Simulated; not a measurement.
# What PBE and CCSD(T) cost for CH2FHfNO3

CH2FHfNO3 (SMILES O=C=[N][Hf]([OH])([OH])[F]) has 9 atoms, and is taken here as neutral and with spin multiplicity 1. A run at the CCSD(T)/def2-TZVPP level (270 basis functions) finished in 5.5 s, on one NVIDIA H100 GPU and 2 threads of an AMD EPYC 7R13 (Zen 3). Every run below took under a minute.

Neighbour distances include: Hf–F 1.91 Å, Hf–O 1.91 Å, Hf–N 2.05 Å, C–O 1.17 Å. Single points, computed with an electronic-structure code. Settings: core potential.

| Method | Basis | Energy (hartree) | Correlation energy (hartree) | HOMO–LUMO gap (eV) | Dipole (D) | Wall time | Hardware | Notes |
| --- | --- | --- | --- | --- | --- | --- | --- | --- |
| PBE-D4 | def2-TZVPP (270 functions) | −467.68723 | – | 5.84 | 4.05 | 6.0 s | 2 threads, AMD EPYC 7R13 (Zen 3) | also forces |
| r²SCAN-D4 | def2-TZVPP (270 functions) | −467.92232 | – | 6.40 | 4.10 | 11 s | 2 threads, AMD EPYC 7R13 (Zen 3) | also forces |
| B3LYP-D4 | def2-TZVPP (270 functions) | −468.12075 | – | 7.59 | 4.15 | 14 s | 2 threads, AMD EPYC 7R13 (Zen 3) | also forces |
| PBE0-D4 | def2-TZVPP (270 functions) | −467.63834 | – | 8.15 | – | 8.0 s | 2 threads, AMD EPYC 7R13 (Zen 3) |  |
| ωB97M-V | def2-TZVPP (270 functions) | −467.90499 | – | 11.53 | 4.16 | 28 s | 2 threads, AMD EPYC 7R13 (Zen 3) | also forces |
| B2PLYP | def2-TZVPP (270 functions) | −467.73241 | – | – | – | 16 s | 2 threads, AMD EPYC 7R13 (Zen 3) | 6 frozen orbitals |
| MP2 | def2-QZVPP (483 functions) | −467.28081 | −1.76567 | – | – | 3.9 s | 1 × NVIDIA H100 + 2 threads, AMD EPYC 7R13 (Zen 3) | 6 frozen orbitals |
| CCSD(T) | def2-TZVPP (270 functions) | −467.16104 | −1.66539 | – | – | 5.5 s | 1 × NVIDIA H100 + 2 threads, AMD EPYC 7R13 (Zen 3) | 6 frozen orbitals |

No ratio to PBE-D4/def2-TZVPP is drawn for the higher levels, because of different hardware or settings or possibly different loads on the hosts.

The CCSD(T)/def2-TZVPP run was launched with `dft run in.yaml --threads 2 --pin off --events-out ev --progress --plain --max-ram 22528MiB --backend cuda --devices 0, --max-vram 18GiB`.

Times are wall-clock times, each measured once on a shared host, where other jobs can slow it. Other jobs may have used the GPU too. The times of the program are those of a development build of December 2026. Unless noted, its times include a search for a lower state from other starts. Results belong to these settings; their convergence is not shown here.
